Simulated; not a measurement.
# What BLYP and CCSD(T) cost for C3H9BrSn

C3H9BrSn (SMILES [CH3][Sn]([CH3])([CH3])[Br]) has 14 atoms, and is taken here as neutral and with spin multiplicity 1. A run at the CCSD(T)/def2-TZVPP level (317 basis functions) finished in 18 s, on one NVIDIA H100 GPU and 2 threads of an AMD EPYC 7R13 (Zen 3). Every run below took under a minute.

Neighbour distances: Sn–Br 2.51 Å, Sn–C 2.13 Å, C–H 1.09 Å. Single points, computed with an electronic-structure code. Settings: core potential. Each run used one NVIDIA H100 GPU and 2 threads of an AMD EPYC 7R13 (Zen 3).

| Method | Basis | Energy (hartree) | Correlation energy (hartree) | HOMO–LUMO gap (eV) | Dipole (D) | Wall time | Notes |
| --- | --- | --- | --- | --- | --- | --- | --- |
| BLYP-D4 | def2-TZVPP (317 functions) | −2908.21257 | – | 5.30 | – | 7.5 s |  |
| revPBE-D4 | def2-TZVPP (317 functions) | −2908.11502 | – | 5.46 | – | 6.5 s |  |
| B97M-V | def2-TZVPP (317 functions) | −2907.84326 | – | 6.13 | – | 8.0 s |  |
| r²SCAN-D4 | def2-TZVPP (317 functions) | −2908.29432 | – | 6.03 | 3.39 | 5.0 s | also forces |
| HSE06-D4 | def2-TZVPP (317 functions) | −2907.86294 | – | 6.80 | – | 10 s |  |
| PBE0-D4 | def2-TZVPP (317 functions) | −2907.86869 | – | 7.57 | – | 6.5 s |  |
| r²SCAN0-D4 | def2-TZVPP (317 functions) | −2908.25813 | – | 7.95 | – | 8.0 s |  |
| B2PLYP | def2-TZVPP (317 functions) | −2907.58980 | – | – | – | 8.5 s | 16 frozen orbitals |
| MP2 | def2-QZVPP (612 functions) | −2906.48984 | −1.71207 | – | – | 11 s | 16 frozen orbitals |
| RPA@PBE | def2-TZVPP (317 functions) | −2906.45386 | −1.79524 | – | – | 13 s | 16 frozen orbitals |
| CCSD(T) | def2-TZVPP (317 functions) | −2905.94699 | −1.22638 | – | – | 18 s | 16 frozen orbitals |

No ratio to BLYP-D4/def2-TZVPP is drawn for the higher levels, because of different settings or a GPU on a shared host.

The CCSD(T)/def2-TZVPP run was launched with `dft run in.yaml --threads 2 --pin off --events-out ev --progress --plain --max-ram 32768MiB --backend cuda --devices 0, --max-vram 18GiB`.

Each time is the wall time of a single run on a shared host, where other jobs can slow it. Other jobs may have used the GPU too. The times of the program are those of a development build of December 2026. Unless noted, its times include a search for a lower state from other starts. The results hold for the settings shown, and need not be converged.
